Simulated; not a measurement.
# Timings for C10H6CrF12O6: PBE, PBE0 and more

C10H6CrF12O6 has 35 atoms, and is taken here with a charge of −1 and with spin multiplicity 6, which need not be its ground state. A run at the PBE0-D4/def2-TZVP level (949 basis functions) took 44 s, on one NVIDIA H100 GPU and 2 threads of an AMD EPYC 7R13 (Zen 3). Every run below took under a minute.

Neighbour distances include: Cr–O 1.97 to 2.44 Å, C–F 1.34 to 1.35 Å, C–O 1.27 to 1.28 Å, C–C 1.40 to 1.54 Å. Single points, computed with an electronic-structure code. Settings: def2-TZVP (949 functions); unrestricted; no search from other starts; density fitting. Each one ran with one NVIDIA H100 GPU and 2 threads of an AMD EPYC 7R13 (Zen 3).
- LDA (started from an earlier run): 19 s; energy −3063.36523 hartree
- PBE-D4 (started from an earlier run): 25 s; energy −3077.53128 hartree
- B97M-V (started from an earlier run): 38 s; energy −3078.95724 hartree
- r²SCAN-D4 (started from an earlier run): 36 s; energy −3078.86067 hartree
- HF (started from an earlier run): 31 s; energy −3069.01927 hartree
- PBE0-D4: 44 s; energy −3077.51362 hartree

No ratio to PBE-D4 is drawn for B97M-V, r²SCAN-D4 or PBE0-D4, because of different settings or a start from an earlier run. The highest filled level lies above zero in at least one run, where the extra charge is then held only by the finite basis. ⟨S²⟩ of the unrestricted determinant reaches 8.95, against 8.75 for a pure spin state.

The PBE0-D4 run was launched with `dft run in.yaml --threads 2 --pin off --events-out ev --progress --plain --max-ram 32768MiB --backend cuda --devices 0, --max-vram 18GiB`.

Times are wall-clock times, each measured once on a host shared with other jobs, which makes it rough. Other jobs may have used the GPU too. The times of the program are those of a development build of December 2026. The results hold for the settings shown, and need not be converged.
